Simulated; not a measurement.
SrGe: results and run times by method

The system is a crystal of composition SrGe. A relaxation of cell and atoms at the r²SCAN level (4 atoms, 10×10×12 k mesh) finished in 7.2 min, on 1 thread of an Arm Neoverse V1.

Starting cell: 4 atoms, space group Cmcm, edges of 6.181, 6.181 and 4.202 Å, angles of 90°, 90° and 134.1°, 28.84 Å³ per atom. Relaxations of cell and atoms, computed with an electronic-structure code. Settings: a 10×10×12 k mesh; no spin polarisation. Each run used 1 thread of an Arm Neoverse V1.

Method      Basis        Relaxed volume (Å³/atom)  Gap (eV)  Wall time
PBE-D3(BJ)  PAW, 420 eV  28.11                     none      3.0 min
r²SCAN      PAW, 500 eV  28.78                     none      7.2 min

No ratio is drawn from the two times, since the runs differ in settings.

The r²SCAN run was launched with:
    dft run input.yaml --threads 1 --pin off --max-ram 2560MiB --backend cpu --events-out ev --progress --plain --runs-dir out

Each time is the wall time of a single run on a host shared with other jobs, which makes it rough. The times of the program are those of a development build of December 2026. The results hold for the settings shown, and need not be converged.
